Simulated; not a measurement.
C4H6S at 8 levels of theory: results, times and hardware

C4H6S (SMILES C=C1CCS1) has 11 atoms, and is taken here as neutral and with spin multiplicity 1. A run at the CCSD(T)/def2-TZVPP level (250 basis functions) needed 90 s, on 4 threads of an Arm Neoverse V2. Every run below took under five minutes.

Neighbour distances: C–S 1.76 to 1.83 Å, C–C 1.32 to 1.54 Å, C–H 1.08 to 1.09 Å. Single points, computed with an electronic-structure code. Hardware for each run: 4 threads of an Arm Neoverse V2.

Method     Basis                       Energy (hartree)  Correlation energy (hartree)  HOMO–LUMO gap (eV)  Dipole (D)  Wall time  Notes
PBE-D4     def2-TZVPP (250 functions)  −553.88430        –                             4.01                1.82        1.9 s      also forces
r²SCAN-D4  def2-TZVPP (250 functions)  −554.13384        –                             4.44                1.92        3.6 s      also forces
PBE0-D4    def2-TZVPP (250 functions)  −553.93473        –                             6.11                –           2.1 s
ωB97M-V    def2-TZVPP (250 functions)  −554.15784        –                             10.21               1.84        8.0 s      also forces
ωB97X-V    def2-TZVPP (250 functions)  −554.15086        –                             10.56               –           6.0 s
B2PLYP     def2-TZVPP (250 functions)  −553.98148        –                             –                   –           4.1 s      9 frozen orbitals
MP2        def2-QZVPP (478 functions)  −553.42276        −0.88628                      –                   –           17 s       9 frozen orbitals
CCSD(T)    def2-TZVPP (250 functions)  −553.43368        −0.91521                      –                   –           90 s       9 frozen orbitals

With matching settings and hardware, r²SCAN-D4/def2-TZVPP took about 1.9 times as long as PBE-D4/def2-TZVPP, and ωB97M-V/def2-TZVPP about 4.2 times. No ratio to PBE-D4/def2-TZVPP is drawn for the other higher levels, since the runs differ in settings.

Neighbour distances at the start: C–S 1.79 to 1.86 Å, C–C 1.34 to 1.55 Å, C–H 1.10 to 1.11 Å. Geometry optimisations, computed with an electronic-structure code.

Method     Basis                      Energy (hartree)  Dipole (D)  Wall time  Hardware
r²SCAN-D4  def2-SVP (104 functions)   −553.82102        1.92        73 s       1 thread, AMD EPYC 7R43 (Zen 3)
PBE0-D4    def2-TZVP (197 functions)  −553.93265        1.88        16 s       4 threads, Arm Neoverse V2

No cost ratio is given, since the runs differ in hardware and settings.

The CCSD(T)/def2-TZVPP run was launched with:
    dft run in.yaml --threads 4 --pin off --events-out ev --progress --plain --max-ram 10444MiB

Each time is the wall time of a single run on a host shared with other jobs, which makes it rough. The program was a development build of December 2026, and later builds may differ in speed. Unless noted, its times include a search for a lower state from other starts. Results belong to these settings; their convergence is not shown here.
